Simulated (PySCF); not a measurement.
# What PBE and B3LYP cost for C2H4BF3

C2H4BF3 (SMILES BCC(F)(F)F) has 10 atoms, and is taken here as neutral and with spin multiplicity 1. An NMR calculation at the B3LYP/pcSseg-2 level (272 basis functions) finished in 29 s in PySCF, on 1 thread of an Arm Neoverse V2.

Neighbour distances include: C–F 1.34 Å, C–C 1.50 Å, B–C 1.56 Å, C–H 1.10 Å. NMR calculations, run with PySCF 2.14.0 (with in-house routines). Settings: pcSseg-2 (272 functions); density fitting.
- KT2: 36 s on 1 thread of an Arm Neoverse V2; mean C shielding 93.0 ppm, mean H shielding 26.05 ppm, HOMO–LUMO gap 5.41 eV
- PBE: 36 s on 1 thread of an Arm Neoverse V2; mean C shielding 86.3 ppm, mean H shielding 25.91 ppm, HOMO–LUMO gap 5.32 eV
- B3LYP: 29 s on 1 thread of an Arm Neoverse V2; mean C shielding 88.9 ppm, mean H shielding 26.38 ppm, HOMO–LUMO gap 7.43 eV
- PBE0: 16 s on 1 thread of an AMD EPYC 9R45 (Zen 5); mean C shielding 95.2 ppm, mean H shielding 26.15 ppm, HOMO–LUMO gap 7.85 eV

On like hardware and at like settings, B3LYP took about 0.80 times as long as PBE. A ratio under one can come from fewer iterations or a quieter host. No ratio to PBE is drawn for PBE0, since the runs differ in hardware.

Each time is the wall time of a single run on a shared host, where other jobs can slow it. The results hold for the settings shown, and need not be converged.
